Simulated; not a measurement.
# What PBEsol and HSE06 cost for ZrZn15Sn16P32

The system is a supercell of composition ZrZn15Sn16P32. A run at the HSE06 level (64 atoms, 1×1×1 shifted k mesh) needed 52 s, on one NVIDIA GB200 GPU and 8 threads of an Arm Neoverse V2.

Cell: 64 atoms, edges of 11.244, 11.244 and 11.281 Å, angles of 90°, 22.28 Å³ per atom. Single point with forces, populations and analysis of states, computed with an electronic-structure code. Settings: plane waves to 420 eV with PAW; a 1×1×1 shifted k mesh; spin-polarised; symmetry off. HSE06 took 52 s on one NVIDIA GB200 GPU and 8 threads of an Arm Neoverse V2. Result: largest force 0.413 eV/Å.

At one k point in this cell, the results of HSE06 may be off.

Starting cell: 64 atoms, edges of 11.244, 11.244 and 11.281 Å, angles of 90°, 22.28 Å³ per atom. Its atoms' positions may differ from those above. Relaxation of the atoms, computed with an electronic-structure code. Further output: populations. Settings: plane waves to 420 eV with PAW; a 1×1×1 shifted k mesh; no spin polarisation; symmetry off. PBEsol took 5.7 s on one NVIDIA GB200 GPU and 8 threads of an Arm Neoverse V2. Result: gap 0.19 eV.

The HSE06 run was launched with `dft run in.yaml --threads 8 --pin off --max-ram 118750MiB --runs-dir r --events-out ev --progress --plain --backend cuda --devices 0, --max-vram 170GiB`.

Each time is the wall time of a single run on a shared host, where other jobs can slow it. Other jobs may have used the GPU too. The times of the program are those of a development build of December 2026. With spin, its times can include a search for a lower state. Gaps lie between the cell's highest filled and lowest empty level on the k mesh. Results belong to these settings; their convergence is not shown here.
